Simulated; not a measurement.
# What PBEsol and r²SCAN cost for MgCu2GeTe4

The system is a crystal of composition MgCu2GeTe4. A relaxation of cell and atoms at the r²SCAN+rVV10 level (8 atoms, 6×6×6 k mesh) took 2.7 min, on 4 threads of an Arm Neoverse V1. Every run below took under five minutes.

Starting cell: 8 atoms, space group I-4, edges of 7.435 Å, angles of 131.9°, 131.9° and 70.4°, 27.87 Å³ per atom. Relaxation of cell and atoms, run with an electronic-structure code. Settings: plane waves to 500 eV with PAW; a 6×6×6 k mesh; no spin polarisation. r²SCAN+rVV10 took 2.7 min on 4 threads of an Arm Neoverse V1. Result: relaxed volume 28.04 Å³/atom, gap 0.15 eV.

Starting cell: 8 atoms, space group I-4, edges of 7.534 Å, angles of 131.8°, 131.8° and 70.5°, 29.10 Å³ per atom. Relaxation of cell and atoms, run with an electronic-structure code. Settings: plane waves to 420 eV with PAW; a 6×6×6 k mesh; no spin polarisation. PBEsol took 1.8 min on 4 threads of an Arm Neoverse V1. Result: relaxed volume 27.87 Å³/atom, no gap.

The r²SCAN+rVV10 run was launched with `dft run input.yaml --threads 4 --pin off --max-ram 4608MiB --backend cpu --events-out ev --progress --plain --runs-dir out`.

Each time is the wall time of a single run on a host shared with other jobs, which makes it rough. The program was a development build of December 2026, and later builds may differ in speed. Gaps are read on the k mesh, which can miss the band edges. Results belong to these settings; their convergence is not shown here.
